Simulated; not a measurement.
# Timings for Si21SbH28: PBE, PBE0 and more

Si21SbH28 has 50 atoms, and is taken here with a charge of −1 and with spin multiplicity 1. A run at the PBE0-D4/def2-SVP level (544 basis functions) took 4.4 s, on one NVIDIA H100 GPU and 2 threads of an AMD EPYC 7R13 (Zen 3). Every run below took under ten seconds.

Neighbour distances: Si–Sb 2.60 Å, Si–Si 2.34 to 2.36 Å, Si–H 1.51 Å. Single points, computed with an electronic-structure code. Settings: def2-SVP (544 functions); no search from other starts; density fitting; core potential. Hardware for each run: one NVIDIA H100 GPU and 2 threads of an AMD EPYC 7R13 (Zen 3).

| Method | Energy (hartree) | HOMO–LUMO gap (eV) | Wall time | Notes |
| --- | --- | --- | --- | --- |
| LDA | −6310.05343 | 0.63 | 3.8 s | started from an earlier run |
| PBE-D4 | −6331.82266 | 0.63 | 6.0 s | started from an earlier run |
| PBE0-D4 | −6332.44812 | 1.60 | 4.4 s |  |

No ratio to PBE-D4 is drawn for PBE0-D4, since the runs differ in settings.

The PBE0-D4 run was launched with `dft run in.yaml --threads 2 --pin off --events-out ev --progress --plain --max-ram 22528MiB --backend cuda --devices 0, --max-vram 18GiB`.

Each time is the wall time of a single run on a host shared with other jobs, which makes it rough. Other jobs may have used the GPU too. The times of the program are those of a development build of December 2026. Results belong to these settings; their convergence is not shown here.
